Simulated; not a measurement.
# How long does CCSD(T) take for C5H9Ga?

C5H9Ga (SMILES C=C[CH2][GaH][CH]=C) has 15 atoms, and is taken here as neutral and with spin multiplicity 1. A run at the CCSD(T)/def2-SVP level (147 basis functions) needed 35 s, on 4 threads of an Arm Neoverse V1. Every run below took under a minute.

Neighbour distances: Ga–C 1.96 to 2.00 Å, C–C 1.34 to 1.49 Å, Ga–H 1.58 Å, C–H 1.09 to 1.10 Å. Single points, run with an electronic-structure code. Each one ran with 4 threads of an Arm Neoverse V1.
- MP2 (def2-TZVPP, 329 functions; 14 frozen orbitals): 9.9 s; energy −2118.89637 hartree, correlation energy −1.05543 hartree
- CCSD(T) (def2-SVP, 147 functions; 14 frozen orbitals): 35 s; energy −2118.35856 hartree, correlation energy −0.98024 hartree

No ratio is drawn from the two times, since the runs differ in settings.

Another geometry was used too. Neighbour distances: Ga–C 2.03 to 2.07 Å, C–C 1.33 to 1.49 Å, Ga–H 1.60 Å, C–H 1.08 to 1.10 Å. Single point, run with an electronic-structure code. Settings: def2-SVP (147 functions); no search from other starts. r²SCAN-D4 took 2.2 s on 4 threads of an Arm Neoverse V1. Result: energy −2120.20618 hartree.

The CCSD(T)/def2-SVP run was launched with `dft run input.yaml --threads 4 --pin off --max-ram 7830MiB --events-out events.jsonl --progress --plain --runs-dir runs`.

Each time is the wall time of a single run on a host shared with other jobs, which makes it rough. The times of the program are those of a development build of December 2026. Unless noted, its times include a search for a lower state from other starts. Results belong to these settings; their convergence is not shown here.
